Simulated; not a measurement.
The cost of calculations on SrSi71N95

The system is a supercell of composition SrSi71N95 with a charge of −1 per cell. A run at the HSE06 level (167 atoms, 1×1×1 k mesh) needed 7.9 min, on 8 threads of an Arm Neoverse V1, building on an earlier run. Every run below took under ten minutes.

Cell: 167 atoms, edges of 13.273, 13.273 and 11.705 Å, angles of 90°, 90° and 120°, 10.69 Å³ per atom. Single points with forces, computed with an electronic-structure code. Settings: a 1×1×1 k mesh; no spin polarisation. Each run used 8 threads of an Arm Neoverse V1.

Method  Basis                         Gap (eV)  Largest force (eV/Å)  Wall time  Notes
PBE     PAW (an earlier set), 420 eV  2.61      0.022                 17 s       started from an earlier run
r²SCAN  PAW (an earlier set), 500 eV  2.98      0.353                 40 s
HSE06   PAW (an earlier set), 420 eV  3.79      0.352                 7.9 min    started from an earlier run; also populations and analysis of states

No ratio to PBE is drawn for r²SCAN or HSE06, since the runs differ in settings. From PBE to HSE06 the gap goes from 2.61 to 3.79 eV.

The HSE06 run was launched with:
    dft run input.yaml --threads 8 --pin off --max-ram 19783MiB --backend cpu --events-out ev --progress --plain --runs-dir out

Times are wall-clock times, each measured once on a host shared with other jobs, which makes it rough. The program was a development build of December 2026, and later builds may differ in speed. Gaps lie between the cell's highest filled and lowest empty level on the k mesh. Results belong to these settings; their convergence is not shown here.
